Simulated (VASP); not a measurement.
# What PBE and r²SCAN cost for RhH

The system is a crystal of composition RhH. A run at the r²SCAN level (2 atoms, 11×11×11 k mesh) took 18 s in VASP, with 1 MPI rank on an Intel Xeon 6975P-C (Granite Rapids). Every run below took under a minute.

Cell: 2 atoms, space group Fm-3m, edges of 2.846 Å, angles of 60°, 8.15 Å³ per atom. Single points with fields on a grid, computed with VASP 6.6.1. Settings: plane waves to 520 eV with PAW (H, Rh_pv); no spin polarisation.
- PBE (22×22×22 mesh): 37 s with 1 MPI rank on an Intel Xeon Platinum 8488C (Sapphire Rapids); no gap, pressure 2.6 GPa
- r²SCAN (11×11×11 mesh): 18 s with 1 MPI rank on an Intel Xeon 6975P-C (Granite Rapids); no gap, pressure −2.3 GPa

No cost ratio is given, since the runs differ in hardware and settings. The time of r²SCAN includes a first step with PBE, which took 4.3 s.

Each step of the r²SCAN run was launched with `mpirun -np 1 vasp_std > vasp.out`.

Times are wall-clock times, each measured once on a host shared with other jobs, which makes it rough. The results hold for the settings shown, and need not be converged.
